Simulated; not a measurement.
# What PBE and HSE06 cost for Al14GeN16

The system is a supercell of composition Al14GeN16 with a charge of −1 per cell. A run at the HSE06 level (31 atoms, 1×1×1 shifted k mesh) needed 33 s, on 8 threads of an Arm Neoverse V2, building on an earlier run. Every run below took under a minute.

Cell: 31 atoms, edges of 6.260, 6.260 and 10.035 Å, angles of 90°, 90° and 120°, 10.98 Å³ per atom. Single points with forces, computed with an electronic-structure code. Settings: a 1×1×1 shifted k mesh; spin-polarised; total moment held. Each run used 8 threads of an Arm Neoverse V2.
- LDA (plane waves to 420 eV with PAW (an earlier set)): 3.4 s; gap 0.22 eV, largest force 0.437 eV/Å, net moment 1.00 μB
- PBE (plane waves to 550 eV with PAW (an earlier set)): 4.5 s; gap 0.26 eV, largest force 0.009 eV/Å, net moment 1.00 μB
- r²SCAN (plane waves to 500 eV with PAW (an earlier set)): 7.5 s; gap 0.40 eV, largest force 0.406 eV/Å, net moment 1.00 μB
- HSE06 (plane waves to 420 eV with PAW (an earlier set); started from an earlier run; also populations, field gradients and analysis of states): 33 s; gap 1.15 eV, largest force 0.445 eV/Å, net moment 1.00 μB

No ratio to PBE is drawn for r²SCAN or HSE06, since the runs differ in settings. From LDA to HSE06 the gap goes from 0.22 to 1.15 eV. At one k point in this cell, the results of HSE06 may be off.

The HSE06 run was launched with `dft run input.yaml --threads 8 --pin off --max-ram 19783MiB --backend cpu --events-out ev --progress --plain --runs-dir out`.

Each time is the wall time of a single run on a host shared with other jobs, which makes it rough. The program was a development build of December 2026, and later builds may differ in speed. With spin, its times can include a search for a lower state. Gaps lie between the cell's highest filled and lowest empty level on the k mesh. The 1×1×1 mesh is coarse, and a denser one would cost more. The results hold for the settings shown, and need not be converged.
